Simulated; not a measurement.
# C5H4Br2 at 3 levels of theory: results, times and hardware

C5H4Br2 (SMILES BrC1=CCC(Br)=C1) has 11 atoms, and is taken here as neutral and with spin multiplicity 1. A run at the CCSD(T)/def2-SVP level (154 basis functions) needed 1.9 min, on 2 threads of an Arm Neoverse V2. Every run below took under five minutes.

Neighbour distances: C–Br 1.87 to 1.88 Å, C–C 1.35 to 1.50 Å, C–H 1.09 to 1.11 Å. Single points, computed with an electronic-structure code. Hardware for each run: 2 threads of an Arm Neoverse V2.

| Method | Basis | Energy (hartree) | Correlation energy (hartree) | Wall time | Notes |
| --- | --- | --- | --- | --- | --- |
| MP2 | def2-TZVPP (307 functions) | −5337.87248 | −1.34835 | 24 s | 23 frozen orbitals |
| CCSD(T) | def2-SVP (154 functions) | −5336.87294 | −1.19144 | 1.9 min | 23 frozen orbitals |

No cost ratio is given, since the runs differ in settings.

Another geometry was used too. Neighbour distances: C–Br 1.88 Å, C–C 1.34 to 1.49 Å, C–H 1.07 to 1.09 Å. Single point, computed with an electronic-structure code. Settings: def2-SVP (154 functions); no search from other starts. r²SCAN-D4 took 4.5 s on 2 threads of an Arm Neoverse V2. Result: energy −5340.32242 hartree, HOMO–LUMO gap 3.72 eV.

The CCSD(T)/def2-SVP run was launched with `dft run input.yaml --threads 2 --pin off --max-ram 5220MiB --events-out events.jsonl --progress --plain --runs-dir runs`.

Times are wall-clock times, each measured once on a shared host, where other jobs can slow it. The program was a development build of December 2026, and later builds may differ in speed. Unless noted, its times include a search for a lower state from other starts. Results belong to these settings; their convergence is not shown here.
